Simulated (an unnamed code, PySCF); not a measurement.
# What BLYP and CCSD(T) cost for C7H8

C7H8 (SMILES CC=C1C=CC=C1) has 15 atoms, and is taken here as neutral and with spin multiplicity 1. A run at the CCSD(T)/def2-TZVPP level (329 basis functions) needed 14 s in the unnamed code, on one NVIDIA H100 GPU and 2 threads of an AMD EPYC 7R13 (Zen 3). Every run below took under five minutes.

Neighbour distances: C–C 1.34 to 1.48 Å, C–H 1.08 to 1.10 Å. Single points, run with the unnamed code. Each run used one NVIDIA H100 GPU and 2 threads of an AMD EPYC 7R13 (Zen 3).

| Method | Basis | Energy (hartree) | Correlation energy (hartree) | HOMO–LUMO gap (eV) | Dipole (D) | Wall time | Notes |
| --- | --- | --- | --- | --- | --- | --- | --- |
| BLYP-D4 | def2-TZVPP (329 functions) | −271.51121 | – | 2.63 | – | 6.5 s |  |
| revPBE-D4 | def2-TZVPP (329 functions) | −271.57732 | – | 2.65 | – | 3.8 s |  |
| B97M-V | def2-TZVPP (329 functions) | −271.62664 | – | 2.96 | – | 7.0 s |  |
| r²SCAN-D4 | def2-TZVPP (329 functions) | −271.44760 | – | 2.88 | 1.55 | 5.5 s | also forces |
| HSE06-D4 | def2-TZVPP (329 functions) | −271.27095 | – | 3.74 | – | 8.5 s |  |
| PBE0-D4 | def2-TZVPP (329 functions) | −271.28762 | – | 4.51 | – | 6.5 s |  |
| r²SCANh-D4 | def2-TZVPP (329 functions) | −271.43582 | – | 3.59 | – | 6.0 s |  |
| B2PLYP | def2-TZVPP (329 functions) | −271.36078 | – | – | – | 7.0 s | 7 frozen orbitals |
| MP2 | def2-QZVPP (639 functions) | −270.98624 | −1.19154 | – | – | 8.0 s | 7 frozen orbitals |
| RPA@PBE | def2-TZVPP (329 functions) | −271.53467 | −1.81535 | – | – | 6.5 s | 7 frozen orbitals |
| CCSD(T) | def2-TZVPP (329 functions) | −271.00255 | −1.21958 | – | – | 14 s | 7 frozen orbitals |

No ratio to BLYP-D4/def2-TZVPP is drawn for the higher levels, because of different settings or a GPU on a shared host.

Another geometry was used too. Neighbour distances: C–C 1.34 to 1.49 Å, C–H 1.07 to 1.09 Å. Single points, computed with PySCF 2.14.0. Settings: 6-31G* (114 functions). Each one ran with 1 thread of an Intel Xeon at 2.7 GHz.

| Method | Energy (hartree) | HOMO–LUMO gap (eV) | Dipole (D) | Notes |
| --- | --- | --- | --- | --- |
| r²SCAN | −271.32856 | 2.78 | 1.39 |  |
| PBE0 | −271.17078 | 4.45 | 1.34 |  |
| B2PLYP | −271.17586 | – | – | 7 frozen orbitals |

The CCSD(T)/def2-TZVPP run was launched with `dft run in.yaml --threads 2 --pin off --events-out ev --progress --plain --max-ram 32768MiB --backend cuda --devices 0, --max-vram 18GiB`.

Times are wall-clock times, each measured once on a shared host, where other jobs can slow it. Other jobs may have used the GPU too. The times of the unnamed code are those of a development build of December 2026. Unless noted, its times include a search for a lower state from other starts. The results hold for the settings shown, and need not be converged.
